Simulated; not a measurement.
# Timings for C5H9BOSi: r²SCAN and PBE0

C5H9BOSi (SMILES COB1C=CC=C1[SiH3]) has 17 atoms, and is taken here as neutral and with spin multiplicity 3, which need not be its ground state. A run at the PBE0/def2-SVPD level (239 basis functions) needed 27 s, on 2 threads of an Arm Neoverse V1.

Neighbour distances include: Si–C 1.86 Å, C–O 1.42 Å, B–O 1.35 Å, C–C 1.36 to 1.50 Å. Single point, run with an electronic-structure code. Settings: def2-SVPD (239 functions); unrestricted. PBE0 took 27 s on 2 threads of an Arm Neoverse V1. Result: energy −584.67193 hartree.

Another geometry was used too. Neighbour distances include: Si–C 1.87 Å, C–O 1.40 Å, B–O 1.32 Å, C–C 1.34 to 1.47 Å. Single point, run with an electronic-structure code. Settings: def2-SVP (161 functions); unrestricted; no search from other starts. r²SCAN-D4 took 11 s on 2 threads of an Arm Neoverse V1. Result: energy −584.93189 hartree.

The PBE0/def2-SVPD run was launched with `dft run input.yaml --threads 2 --pin off --max-ram 5220MiB --events-out events.jsonl --progress --plain --runs-dir runs`.

Each time is the wall time of a single run on a host shared with other jobs, which makes it rough. The times of the program are those of a development build of December 2026. Unless noted, its times include a search for a lower state from other starts. The results hold for the settings shown, and need not be converged.
